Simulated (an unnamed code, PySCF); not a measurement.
# How long does CCSD(T) take for C6H7Al?

C6H7Al (SMILES CC#[C][AlH][C]#CC) has 14 atoms, and is taken here as neutral and with spin multiplicity 1. A run at the CCSD(T)/def2-SVP level (137 basis functions) needed 18 s in the unnamed code, on 4 threads of an Arm Neoverse V1.

Neighbour distances: Al–C 1.90 Å, C–C 1.23 to 1.45 Å, Al–H 1.58 Å, C–H 1.10 Å. Single points, run with the unnamed code. Each run used 4 threads of an Arm Neoverse V1.
- MP2 (def2-TZVPP, 326 functions; 11 frozen orbitals): 6.9 s; energy −474.23462 hartree, correlation energy −1.01344 hartree
- CCSD(T) (def2-SVP, 137 functions; 11 frozen orbitals): 18 s; energy −473.80608 hartree, correlation energy −0.92590 hartree

No cost ratio is given, since the runs differ in settings.

Another geometry was used too. Neighbour distances: Al–C 1.94 Å, C–C 1.22 to 1.45 Å, Al–H 1.55 Å, C–H 1.09 Å. NMR calculation with field gradients and fields on a grid, computed with PySCF 2.14.0 (with in-house routines). Settings: pcSseg-1 (161 functions); density fitting; PBE0. Result: mean C shielding 113.9 ppm, mean H shielding 29.27 ppm, HOMO–LUMO gap 5.91 eV.

Neighbour distances: Al–C 1.94 Å, C–C 1.22 to 1.45 Å, Al–H 1.55 Å, C–H 1.09 Å. Single point, computed with the unnamed code. Settings: def2-SVP (137 functions); no search from other starts. r²SCAN-D4 took 1.4 s on 4 threads of an Arm Neoverse V1. Result: energy −474.76223 hartree.

The CCSD(T)/def2-SVP run was launched with `dft run input.yaml --threads 4 --pin off --max-ram 7830MiB --events-out events.jsonl --progress --plain --runs-dir runs`.

Times are wall-clock times, each measured once on a shared host, where other jobs can slow it. The unnamed code was a development build of December 2026, and later builds may differ in speed. Unless noted, its times include a search for a lower state from other starts. The results hold for the settings shown, and need not be converged.
